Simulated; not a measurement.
# How long does HSE06 take for Ta2O5?

The system is a crystal of composition Ta2O5. A run at the HSE06 level (7 atoms, 4×4×4 k mesh) finished in 50 s, on 4 threads of an Intel Xeon 6975P-C (Granite Rapids).

Cell: 7 atoms, space group C2/m, edges of 5.409, 5.409 and 5.591 Å, angles of 120°, 120° and 77.5°, 17.49 Å³ per atom. Single points with forces, stress and bands on a path, run with an electronic-structure code. Settings: no spin polarisation. Hardware for each run: 4 threads of an Intel Xeon 6975P-C (Granite Rapids).

| Method | Basis | k mesh | Gap (eV) | Pressure (GPa) | Largest force (eV/Å) | Wall time | Notes |
| --- | --- | --- | --- | --- | --- | --- | --- |
| PBE | PAW, 420 eV | 6×6×6 | 3.26 | 3.8 | 0.461 | 2.9 s |  |
| r²SCAN | PAW, 500 eV | 6×6×6 | 3.69 | 0.0 | 0.004 | 5.4 s |  |
| HSE06 | PAW, 420 eV | 4×4×4 | 4.71 | −0.7 | 0.271 | 50 s | also fields on a grid |
| PBE0 | PAW, 420 eV | 4×4×4 | 5.47 | −0.6 | 0.266 | 53 s | also fields on a grid |

No ratio to PBE is drawn for r²SCAN, HSE06 or PBE0, since the runs differ in settings.

Starting cell: 7 atoms, space group C2, edges of 5.531, 5.531 and 6.110 Å, angles of 123.1°, 123.1° and 74°, 18.73 Å³ per atom. Relaxations of cell and atoms, computed with an electronic-structure code. Settings: a 6×6×6 k mesh; no spin polarisation. Hardware for each run: 4 threads of an Arm Neoverse V2.

| Method | Basis | Relaxed volume (Å³/atom) | Gap (eV) | Wall time |
| --- | --- | --- | --- | --- |
| PBE | PAW, 420 eV | 18.56 | 3.26 | 67 s |
| r²SCAN | PAW, 500 eV | 17.49 | 3.69 | 2.2 min |

No cost ratio is given, since the runs differ in settings.

The HSE06 run was launched with `dft run input.yaml --threads 4 --pin off --max-ram 6451MiB --backend cpu --events-out ev --progress --plain --runs-dir out`.

Each time is the wall time of a single run on a host shared with other jobs, which makes it rough. The times of the program are those of a development build of December 2026. Gaps are read on the k mesh, which can miss the band edges. The results hold for the settings shown, and need not be converged.
